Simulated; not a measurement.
# InGaSiH4F at 2 levels of theory: results, times and hardware

InGaSiH4F has 8 atoms, and is taken here with a charge of +1 and with spin multiplicity 1. A run at the r²SCAN-D4/def2-SVP level (110 basis functions) finished in 2.5 s, on 2 threads of an Arm Neoverse V2.

Neighbour distances include: In–F 2.42 Å, Ga–Si 2.54 Å, Ga–F 2.03 Å, Ga–H 1.56 Å. Single points, computed with an electronic-structure code. Hardware for each run: 2 threads of an Arm Neoverse V2.

| Method | Basis | Energy (hartree) | HOMO–LUMO gap (eV) | Wall time | Notes |
| --- | --- | --- | --- | --- | --- |
| r²SCAN-D4 | def2-SVP (110 functions) | −2506.07529 | 2.39 | 2.5 s | no search from other starts; core potential |
| HF | STO-3G (63 functions) | −7969.55122 | – | 0.70 s |  |

No ratio is drawn from the two times, since the runs differ in settings.

The r²SCAN-D4/def2-SVP run was launched with `dft run input.yaml --threads 2 --pin off --max-ram 4350MiB --events-out events.jsonl --progress --plain --runs-dir runs`.

Times are wall-clock times, each measured once on a host shared with other jobs, which makes it rough. The times of the program are those of a development build of December 2026. Unless noted, its times include a search for a lower state from other starts. The results hold for the settings shown, and need not be converged.
